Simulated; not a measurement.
How long does CCSD(T) take for K3Na3?

K3Na3 has 6 atoms, and is taken here as neutral and with spin multiplicity 1. A run at the CCSD(T)/def2-SVP level (117 basis functions) finished in 38 s, on 4 threads of an Intel Xeon at 2.5 GHz, building on an earlier run.

Neighbour distances: K–K 4.48 Å, K–Na 3.97 to 4.12 Å, Na–Na 3.50 to 3.75 Å. Single points, run with an electronic-structure code. Settings: no search from other starts; started from an earlier run. Hardware for each run: 4 threads of an Intel Xeon at 2.5 GHz.

Method   Basis                      Energy (hartree)  Correlation energy (hartree)  HOMO–LUMO gap (eV)  Dipole (D)  Wall time  Notes
LDA      def2-TZVP (195 functions)  −2278.93010       –                             0.90                –           3.2 s
PBE      def2-TZVP (195 functions)  −2285.67064       –                             0.90                3.06        7.0 s      also forces
r²SCAN   def2-TZVP (195 functions)  −2286.44420       –                             0.99                –           12 s
PBE0     def2-TZVP (195 functions)  −2285.84994       –                             1.65                –           11 s
ωB97X-V  def2-TZVP (195 functions)  −2286.28523       –                             3.89                –           25 s
CCSD(T)  def2-SVP (117 functions)   −2282.87609       −0.25096                      –                   –           38 s       18 frozen orbitals

No ratio to PBE/def2-TZVP is drawn for the higher levels, since the runs differ in settings.

The CCSD(T)/def2-SVP run was launched with:
    dft run in.yaml --threads 4 --pin off --events-out ev --progress --plain --max-ram 3916MiB

Each time is the wall time of a single run on a host shared with other jobs, which makes it rough. The times of the program are those of a development build of December 2026. The results hold for the settings shown, and need not be converged.
